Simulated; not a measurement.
How long does CCSD(T) take for CH3InO2?

CH3InO2 has 7 atoms, and is taken here as neutral and with spin multiplicity 1. A run at the CCSD(T)/def2-TZVPP level (185 basis functions) took 2.3 min, on 2 threads of an Arm Neoverse V1. Every run below took under five minutes.

Neighbour distances: In–O 2.09 Å, C–O 1.34 to 1.46 Å, O–H 0.96 Å, C–H 1.10 to 1.11 Å. Single points, computed with an electronic-structure code. Settings: core potential. Each one ran with 2 threads of an Arm Neoverse V1.

Method        Basis                       Energy (hartree)  Correlation energy (hartree)  HOMO–LUMO gap (eV)  Dipole (D)  Wall time  Notes
LDA           def2-TZVPP (185 functions)  −378.86255        –                             3.60                –           1.6 s
revPBE-D4     def2-TZVPP (185 functions)  −380.62206        –                             3.64                –           2.5 s
B97M-V        def2-TZVPP (185 functions)  −380.56671        –                             3.85                –           14 s
r²SCAN-D4     def2-TZVPP (185 functions)  −380.58694        –                             4.08                1.99        7.5 s      also forces
CAM-B3LYP-D4  def2-TZVPP (185 functions)  −380.52846        –                             7.48                –           4.9 s
HSE06-D4      def2-TZVPP (185 functions)  −380.39792        –                             4.70                –           3.9 s
PBE0-D4       def2-TZVPP (185 functions)  −380.40824        –                             5.44                –           4.3 s
B2PLYP        def2-TZVPP (185 functions)  −380.27061        –                             –                   –           9.0 s      7 frozen orbitals
MP2           def2-QZVPP (343 functions)  −379.83537        −1.15934                      –                   –           22 s       7 frozen orbitals
RPA@PBE       def2-TZVPP (185 functions)  −379.98360        −1.37637                      –                   –           8.0 s      7 frozen orbitals
CCSD(T)       def2-TZVPP (185 functions)  −379.62267        −0.95680                      –                   –           2.3 min    7 frozen orbitals

On like hardware and at like settings, B2PLYP/def2-TZVPP took about 5.6 times as long as LDA/def2-TZVPP, RPA@PBE/def2-TZVPP about 5.0 times and CCSD(T)/def2-TZVPP about 87 times. No ratio to LDA/def2-TZVPP is drawn for r²SCAN-D4/def2-TZVPP or MP2/def2-QZVPP, since the runs differ in settings.

The CCSD(T)/def2-TZVPP run was launched with:
    dft run in.yaml --threads 2 --pin off --events-out ev --progress --plain --max-ram 4352MiB

Each time is the wall time of a single run on a host shared with other jobs, which makes it rough. The program was a development build of December 2026, and later builds may differ in speed. Unless noted, its times include a search for a lower state from other starts. Results belong to these settings; their convergence is not shown here.
